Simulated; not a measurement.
# WN4H6 at 11 levels of theory: results, times and hardware

WN4H6 (SMILES [NH]=[W](=[NH])([NH2])[NH2]) has 11 atoms, and is taken here as neutral and with spin multiplicity 1. A run at the CCSD(T)/def2-TZVPP level (264 basis functions) took 5.3 min, on 4 threads of an Intel Xeon Platinum 8259CL (Cascade Lake). Every run below took under ten minutes.

Neighbour distances: W–N 1.76 to 1.96 Å, N–H 1.01 Å. Single points, run with an electronic-structure code. Settings: core potential. Hardware for each run: 4 threads of an Intel Xeon Platinum 8259CL (Cascade Lake).

| Method | Basis | Energy (hartree) | Correlation energy (hartree) | HOMO–LUMO gap (eV) | Dipole (D) | Wall time | Notes |
| --- | --- | --- | --- | --- | --- | --- | --- |
| BLYP-D4 | def2-TZVPP (264 functions) | −289.89261 | – | 4.35 | – | 3.6 s |  |
| revPBE-D4 | def2-TZVPP (264 functions) | −289.97929 | – | 4.37 | – | 3.5 s |  |
| B97M-V | def2-TZVPP (264 functions) | −289.89739 | – | 4.93 | – | 9.5 s |  |
| r²SCAN-D4 | def2-TZVPP (264 functions) | −289.86220 | – | 4.80 | 0.50 | 7.0 s | also forces |
| HSE06-D4 | def2-TZVPP (264 functions) | −289.66205 | – | 5.74 | – | 6.5 s |  |
| PBE0-D4 | def2-TZVPP (264 functions) | −289.67413 | – | 6.52 | – | 4.1 s |  |
| ωB97X-V | def2-TZVPP (264 functions) | −289.81793 | – | 10.95 | – | 13 s |  |
| PBE-QIDH | def2-TZVPP (264 functions) | −289.53893 | – | – | – | 12 s | 4 frozen orbitals |
| MP2 | def2-QZVPP (489 functions) | −289.35801 | −1.49249 | – | – | 26 s | 4 frozen orbitals |
| RPA@PBE | def2-TZVPP (264 functions) | −289.78774 | −2.00913 | – | – | 8.0 s | 4 frozen orbitals |
| CCSD(T) | def2-TZVPP (264 functions) | −289.26258 | −1.40906 | – | – | 5.3 min | 4 frozen orbitals |

With matching settings and hardware, PBE-QIDH/def2-TZVPP took about 3.4 times as long as BLYP-D4/def2-TZVPP, RPA@PBE/def2-TZVPP about 2.2 times and CCSD(T)/def2-TZVPP about 90 times. No ratio to BLYP-D4/def2-TZVPP is drawn for r²SCAN-D4/def2-TZVPP or MP2/def2-QZVPP, since the runs differ in settings.

The CCSD(T)/def2-TZVPP run was launched with `dft run in.yaml --threads 4 --pin off --events-out ev --progress --plain --max-ram 10444MiB`.

Times are wall-clock times, each measured once on a shared host, where other jobs can slow it. The program was a development build of December 2026, and later builds may differ in speed. Unless noted, its times include a search for a lower state from other starts. The results hold for the settings shown, and need not be converged.
